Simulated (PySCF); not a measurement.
C2H10AlAs at 2 levels of theory: results, times and hardware

C2H10AlAs (SMILES [H][As+]([H])(C)[AlH2-][CH3]) has 14 atoms, and is taken here as neutral and with spin multiplicity 1. An NMR calculation at the PBE0/pcSseg-1 level (149 basis functions) needed 15 s in PySCF, on 1 thread of an Arm Neoverse V1. Every run below took under a minute.

Neighbour distances include: Al–As 2.64 Å, C–As 1.95 Å, Al–C 1.99 Å, As–H 1.49 to 1.51 Å. NMR calculations, computed with PySCF 2.14.0 (with in-house routines). Settings: density fitting. Hardware for each run: 1 thread of an Arm Neoverse V1.

Method  Basis                     Mean C shielding (ppm)  Mean H shielding (ppm)  HOMO–LUMO gap (eV)  Wall time  Notes
PBE0    pcSseg-1 (149 functions)  192.4                   29.66                   6.74                15 s       also field gradients
ωB97X   cc-pVDZ (123 functions)   206.2                   29.92                   11.25               14 s

No ratio is drawn from the two times, since the runs differ in settings.

Each time is the wall time of a single run on a host shared with other jobs, which makes it rough. The results hold for the settings shown, and need not be converged.
